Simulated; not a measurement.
# How long does r²SCAN take for CH2BF2?

CH2BF2 (SMILES [BH+][CH+]F.[F-]) has 6 atoms, and is taken here with a charge of +1 and with spin multiplicity 1. A run at the r²SCAN-D4/def2-SVP level (66 basis functions) needed 4.8 s, on 1 thread of an AMD EPYC (Zen 3). Every run below took under ten seconds.

Neighbour distances: C–F 1.28 Å, B–C 1.44 Å, C–H 1.12 Å, B–H 1.16 Å. No bond of normal length joins CH2BF and F, which come within 1.95 Å. Single points, run with an electronic-structure code. Hardware for each run: 1 thread of an AMD EPYC (Zen 3).
- r²SCAN-D4 (def2-SVP, 66 functions; no search from other starts): 4.8 s; energy −262.89885 hartree
- HF (STO-3G, 22 functions): 1.1 s; energy −258.41100 hartree

No ratio is drawn from the two times, since the runs differ in settings. A busy host probably lengthened the run of r²SCAN-D4/def2-SVP.

The r²SCAN-D4/def2-SVP run was launched with `dft run input.yaml --threads 1 --pin off --max-ram 2610MiB --events-out events.jsonl --progress --plain --runs-dir runs`.

Times are wall-clock times, each measured once on a host shared with other jobs, which makes it rough. The times of the program are those of a development build of December 2026. Unless noted, its times include a search for a lower state from other starts. The results hold for the settings shown, and need not be converged.
